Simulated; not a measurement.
# Ti2B2 at 3 levels of theory: results, times and hardware

Ti2B2 has 4 atoms, and is taken here with a charge of +1 and with spin multiplicity 2. A run at the PBE0-D4/def2-TZVP level (152 basis functions) took 15 s, on 4 threads of an Arm Neoverse V1, building on an earlier run.

Neighbour distances: Ti–Ti 2.22 Å, Ti–B 2.12 Å, B–B 1.59 Å. Single points, run with an electronic-structure code. Settings: def2-TZVP (152 functions); unrestricted; no search from other starts; started from an earlier run. Hardware for each run: 4 threads of an Arm Neoverse V1.
- PBE-D4: 15 s; energy −1747.68961 hartree
- r²SCAN-D4: 29 s; energy −1748.08555 hartree
- PBE0-D4: 15 s; energy −1747.68637 hartree

No ratio to PBE-D4 is drawn for r²SCAN-D4 or PBE0-D4, because of a start from an earlier run. ⟨S²⟩ of the unrestricted determinant reaches 1.74, against 0.75 for a pure spin state.

The PBE0-D4 run was launched with `dft run in.yaml --threads 4 --pin off --events-out ev --progress --plain --max-ram 3916MiB`.

Times are wall-clock times, each measured once on a shared host, where other jobs can slow it. The program was a development build of December 2026, and later builds may differ in speed. Results belong to these settings; their convergence is not shown here.
